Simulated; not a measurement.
# CHFInSi at 2 levels of theory: results, times and hardware

CHFInSi has 5 atoms, and is taken here as neutral and with spin multiplicity 2. A run at the r²SCAN-D4/def2-SVP level (77 basis functions) needed 3.9 s, on 1 thread of an Intel Xeon Platinum 8375C (Ice Lake). Every run below took under ten seconds.

Neighbour distances include: In–Si 3.12 Å, In–F 2.11 Å, In–C 2.51 Å, Si–C 1.74 Å. Single points, computed with an electronic-structure code. Settings: unrestricted. Each one ran with 1 thread of an Intel Xeon Platinum 8375C (Ice Lake).

| Method | Basis | Energy (hartree) | Wall time | Notes |
| --- | --- | --- | --- | --- |
| r²SCAN-D4 | def2-SVP (77 functions) | −617.88191 | 3.9 s | no search from other starts; core potential |
| HF | STO-3G (47 functions) | −6104.32328 | 6.0 s |  |

No cost ratio is given, since the runs differ in settings. ⟨S²⟩ of the unrestricted determinant reaches 1.43, against 0.75 for a pure spin state.

The r²SCAN-D4/def2-SVP run was launched with `dft run input.yaml --threads 1 --pin off --max-ram 2610MiB --events-out events.jsonl --progress --plain --runs-dir runs`.

Times are wall-clock times, each measured once on a host shared with other jobs, which makes it rough. The times of the program are those of a development build of December 2026. Unless noted, its times include a search for a lower state from other starts. The results hold for the settings shown, and need not be converged.
